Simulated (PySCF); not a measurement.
The cost of calculations on C4H12B

C4H12B (SMILES C[B-](C)(C)C) has 17 atoms, and is taken here with a charge of −1 and with spin multiplicity 1. An NMR calculation at the B3LYP/pcSseg-1 level (145 basis functions) needed 12 s in PySCF, on 1 thread of an Arm Neoverse V1.

Neighbour distances: B–C 1.65 Å, C–H 1.11 Å. NMR calculations, computed with PySCF 2.14.0 (with in-house routines). Settings: pcSseg-1 (145 functions); density fitting. Hardware for each run: 1 thread of an Arm Neoverse V1.

Method    Mean C shielding (ppm)  Mean H shielding (ppm)  HOMO–LUMO gap (eV)  Wall time
BP86      162.6                   31.95                   5.87                20 s
PBE       162.7                   31.89                   5.73                19 s
B3LYP     161.5                   32.09                   7.29                12 s
PBE0      167.2                   32.01                   7.80                12 s
mPW1PW91  166.5                   32.07                   7.89                11 s

At the same numerical settings on the same kind of machine, PBE0 took about 0.62 times as long as PBE. A ratio under one can come from fewer iterations or a quieter host.

Each time is the wall time of a single run on a shared host, where other jobs can slow it. The results hold for the settings shown, and need not be converged.
